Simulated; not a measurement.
# The cost of calculations on C5H9B2N

C5H9B2N (SMILES Bc1cc(B)n(C)c1) has 17 atoms, and is taken here as neutral and with spin multiplicity 1. A run at the CCSD(T)/def2-SVP level (157 basis functions) finished in 58 s, on 4 threads of an Arm Neoverse V1.

Neighbour distances include: C–N 1.35 to 1.45 Å, C–C 1.41 to 1.43 Å, B–C 1.51 to 1.52 Å, C–H 1.10 to 1.11 Å. Single points, computed with an electronic-structure code. Each run used 4 threads of an Arm Neoverse V1.

| Method | Basis | Energy (hartree) | Correlation energy (hartree) | Wall time | Notes |
| --- | --- | --- | --- | --- | --- |
| MP2 | def2-TZVPP (374 functions) | −299.68700 | −1.21082 | 21 s | 8 frozen orbitals |
| CCSD(T) | def2-SVP (157 functions) | −299.25779 | −1.10296 | 58 s | 8 frozen orbitals |

No cost ratio is given, since the runs differ in settings.

Another geometry was used too. Neighbour distances include: C–N 1.33 to 1.44 Å, C–C 1.39 to 1.41 Å, B–C 1.51 to 1.52 Å, C–H 1.07 to 1.09 Å. Single point, run with an electronic-structure code. Settings: def2-SVP (157 functions); no search from other starts. r²SCAN-D4 took 2.3 s on 4 threads of an Arm Neoverse V1. Result: energy −299.96608 hartree.

The CCSD(T)/def2-SVP run was launched with `dft run input.yaml --threads 4 --pin off --max-ram 7830MiB --events-out events.jsonl --progress --plain --runs-dir runs`.

Each time is the wall time of a single run on a shared host, where other jobs can slow it. The times of the program are those of a development build of December 2026. Unless noted, its times include a search for a lower state from other starts. The results hold for the settings shown, and need not be converged.
